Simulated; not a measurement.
# What HF and r²SCAN cost for C3H6ClK

C3H6ClK has 11 atoms, and is taken here as neutral and with spin multiplicity 1. A run at the r²SCAN-D4/def2-SVP level (114 basis functions) needed 3.3 s, on 2 threads of an Arm Neoverse V1. Every run below took under ten seconds.

Neighbour distances include: K–Cl 3.07 Å, C–Cl 1.71 Å, C–C 1.32 to 1.48 Å, K–H 1.78 Å. Single points, run with an electronic-structure code. Each one ran with 2 threads of an Arm Neoverse V1.
- r²SCAN-D4 (def2-SVP, 114 functions; no search from other starts): 3.3 s; energy −1177.50966 hartree
- HF (STO-3G, 43 functions): 0.22 s; energy −1163.22143 hartree

No cost ratio is given, since the runs differ in settings.

The r²SCAN-D4/def2-SVP run was launched with `dft run input.yaml --threads 2 --pin off --max-ram 4350MiB --events-out events.jsonl --progress --plain --runs-dir runs`.

Each time is the wall time of a single run on a host shared with other jobs, which makes it rough. The program was a development build of December 2026, and later builds may differ in speed. Unless noted, its times include a search for a lower state from other starts. The results hold for the settings shown, and need not be converged.
